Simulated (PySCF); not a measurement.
# How long does PBE0 take for C6H6Se?

C6H6Se (SMILES C#CC(=C)CC=[Se]) has 13 atoms, and is taken here as neutral and with spin multiplicity 1. An NMR calculation at the PBE0/pcSseg-1 level (173 basis functions) took 26 s in PySCF, on 1 thread of an Arm Neoverse V2.

Neighbour distances: C–Se 1.75 Å, C–C 1.20 to 1.51 Å, C–H 1.05 to 1.10 Å. NMR calculations with field gradients and a triplet excitation, run with PySCF 2.14.0 (with in-house routines). Settings: density fitting. Each one ran with 1 thread of an Arm Neoverse V2.

| Method | Basis | Mean C shielding (ppm) | Mean H shielding (ppm) | HOMO–LUMO gap (eV) | Wall time |
| --- | --- | --- | --- | --- | --- |
| OLYP | cc-pVDZ (141 functions) | 74.2 | 25.92 | 1.77 | 29 s |
| PW91 | 6-31G* (128 functions) | 72.3 | 26.49 | 1.77 | 23 s |
| PBE0 | pcSseg-1 (173 functions) | 52.5 | 25.72 | 3.74 | 26 s |

No ratio to OLYP/cc-pVDZ is drawn for PBE0/pcSseg-1, since the runs differ in settings.

Times are wall-clock times, each measured once on a host shared with other jobs, which makes it rough. The results hold for the settings shown, and need not be converged.
